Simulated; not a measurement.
The cost of calculations on TiH2Se2Cl2

TiH2Se2Cl2 (SMILES [Cl][Ti]([Cl])([SeH])[SeH]) has 7 atoms, and is taken here as neutral and with spin multiplicity 1. A run at the CCSD(T)/def2-SVP level (141 basis functions) took 43 s, on 4 threads of an Arm Neoverse V1. Every run below took under a minute.

Neighbour distances: Ti–Se 2.40 Å, Ti–Cl 2.17 Å, Se–H 1.47 Å. Single points, computed with an electronic-structure code. Each one ran with 4 threads of an Arm Neoverse V1.

Method      Basis                         Energy (hartree)  Correlation energy (hartree)  HOMO–LUMO gap (eV)  Dipole (D)  Wall time  Notes
LDA         def2-TZVPP (272 functions)    −6562.60035       –                             1.90                –           3.7 s
revPBE-D4   def2-TZVPP (272 functions)    −6573.80183       –                             2.00                –           6.5 s
B97M-V      def2-TZVPP (272 functions)    −6573.11155       –                             2.39                –           28 s
r²SCAN-D4   def2-TZVPP (272 functions)    −6574.33891       –                             2.31                1.06        15 s       also forces
HF          x2c-TZVPPall (272 functions)  −6632.15582       –                             –                   –           7.5 s
HSE06-D4    def2-TZVPP (272 functions)    −6573.34570       –                             3.22                –           13 s
PBE0-D4     def2-TZVPP (272 functions)    −6573.36312       –                             3.98                –           12 s
r²SCAN0-D4  def2-TZVPP (272 functions)    −6574.26879       –                             4.22                –           20 s
PBE-QIDH    def2-TZVPP (272 functions)    −6572.44335       –                             –                   –           20 s       33 frozen orbitals
MP2         def2-TZVPP (272 functions)    −6569.86391       −1.38697                      –                   –           13 s       33 frozen orbitals
RPA@PBE     def2-TZVPP (272 functions)    −6570.48664       −2.13724                      –                   –           11 s       33 frozen orbitals
CCSD(T)     def2-SVP (141 functions)      −6568.57524       −1.13814                      –                   –           43 s       33 frozen orbitals

With matching settings and hardware, PBE-QIDH/def2-TZVPP took about 5.3 times as long as LDA/def2-TZVPP, MP2/def2-TZVPP about 3.4 times and RPA@PBE/def2-TZVPP about 2.9 times. No ratio to LDA/def2-TZVPP is drawn for r²SCAN-D4/def2-TZVPP or CCSD(T)/def2-SVP, since the runs differ in settings.

The CCSD(T)/def2-SVP run was launched with:
    dft run in.yaml --threads 4 --pin off --events-out ev --progress --plain --max-ram 11315MiB

Times are wall-clock times, each measured once on a shared host, where other jobs can slow it. The program was a development build of December 2026, and later builds may differ in speed. Unless noted, its times include a search for a lower state from other starts. The results hold for the settings shown, and need not be converged.
